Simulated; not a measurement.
# Timings for AlGe20H32: PBE, RPA@PBE and more

AlGe20H32 has 53 atoms, and is taken here with a charge of −1 and with spin multiplicity 1. A run at the RPA@PBE/def2-SVP level (818 basis functions) finished in 21 s, on one NVIDIA H100 GPU and 11 threads of an AMD EPYC 7R13 (Zen 3), building on an earlier run.

Neighbour distances: Ge–Ge 2.45 to 2.47 Å, Al–Ge 2.51 to 2.52 Å, Ge–H 1.56 to 1.57 Å, Al–H 1.62 Å. Single points, run with an electronic-structure code. Settings: no search from other starts. Each one ran with one NVIDIA H100 GPU and 11 threads of an AMD EPYC 7R13 (Zen 3).

| Method | Basis | Energy (hartree) | Correlation energy (hartree) | HOMO–LUMO gap (eV) | Wall time | Notes |
| --- | --- | --- | --- | --- | --- | --- |
| PBE-D4 | def2-SVP (818 functions) | −41790.58716 | – | 3.64 | 6.5 s | density fitting; started from an earlier run |
| r²SCAN-D4 | def2-TZVP (1189 functions) | −41802.14246 | – | 3.93 | 11 s | density fitting; started from an earlier run; also forces |
| HF | 6-31G (617 functions) | −41761.32694 | – | 9.91 | 5.5 s | density fitting |
| B3LYP-D4 | 6-31G (617 functions) | −41796.25075 | – | 4.86 | 6.5 s | density fitting |
| PBE0-D4 | def2-SVP (818 functions) | −41791.74795 | – | 5.22 | 8.5 s | density fitting; started from an earlier run |
| MP2 | def2-SVP (818 functions) | −41767.69731 | −4.74465 | – | 18 s | 185 frozen orbitals; started from an earlier run |
| RPA@PBE | def2-SVP (818 functions) | −41769.63148 | −7.11576 | – | 21 s | 185 frozen orbitals; started from an earlier run |

No ratio to PBE-D4/def2-SVP is drawn for the higher levels, because of different settings or a start from an earlier run.

The RPA@PBE/def2-SVP run was launched with `dft run in.yaml --threads 11 --pin off --events-out ev --progress --plain --max-ram 174080MiB --backend cuda --devices 0, --max-vram 75GiB`.

Times are wall-clock times, each measured once on a host shared with other jobs, which makes it rough. The times of the program are those of a development build of December 2026. Results belong to these settings; their convergence is not shown here.
